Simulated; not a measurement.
# What HF and r²SCAN cost for C3H7GeO

C3H7GeO (SMILES [CH2][CH][O][GeH][CH3]) has 12 atoms, and is taken here as neutral and with spin multiplicity 2. A run at the r²SCAN-D4/def2-SVP level (123 basis functions) needed 3.3 s, on 2 threads of an Intel Xeon Platinum 8488C (Sapphire Rapids). Every run below took under ten seconds.

Neighbour distances include: Ge–O 1.82 Å, Ge–C 2.04 Å, C–O 1.33 Å, C–C 1.33 Å. Single points, run with an electronic-structure code. Settings: unrestricted. Each one ran with 2 threads of an Intel Xeon Platinum 8488C (Sapphire Rapids).

| Method | Basis | Energy (hartree) | Wall time | Notes |
| --- | --- | --- | --- | --- |
| r²SCAN-D4 | def2-SVP (123 functions) | −2270.18375 | 3.3 s | no search from other starts |
| HF | STO-3G (45 functions) | −2241.81490 | 0.44 s |  |

No ratio is drawn from the two times, since the runs differ in settings. ⟨S²⟩ of the unrestricted determinant reaches 0.94, against 0.75 for a pure spin state.

The r²SCAN-D4/def2-SVP run was launched with `dft run input.yaml --threads 2 --pin off --max-ram 4350MiB --events-out events.jsonl --progress --plain --runs-dir runs`.

Times are wall-clock times, each measured once on a shared host, where other jobs can slow it. The times of the program are those of a development build of December 2026. Unless noted, its times include a search for a lower state from other starts. The results hold for the settings shown, and need not be converged.
